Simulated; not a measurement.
# C4H16Si6: results and run times by method

C4H16Si6 has 26 atoms, and is taken here with a charge of +1 and with spin multiplicity 2. A run at the PBE0-D4/def2-SVP level (244 basis functions) took 57 s, on 4 threads of an Arm Neoverse V1. Every run below took under a minute.

Neighbour distances: Si–C 1.90 Å, Si–H 1.51 Å, C–H 1.11 Å. Single points, run with an electronic-structure code. Settings: def2-SVP (244 functions); unrestricted; no search from other starts. Hardware for each run: 4 threads of an Arm Neoverse V1.

| Method | Energy (hartree) | Wall time | Notes |
| --- | --- | --- | --- |
| BLYP-D4 | −1898.02636 | 44 s | started from an earlier run |
| PBE-D4 | −1897.01197 | 25 s | started from an earlier run |
| PBE0-D4 | −1897.21032 | 57 s |  |

No ratio to PBE-D4 is drawn for PBE0-D4, since the runs differ in settings.

The PBE0-D4 run was launched with `dft run in.yaml --threads 4 --pin off --events-out ev --progress --plain --max-ram 6963MiB`.

Each time is the wall time of a single run on a host shared with other jobs, which makes it rough. The times of the program are those of a development build of December 2026. Results belong to these settings; their convergence is not shown here.
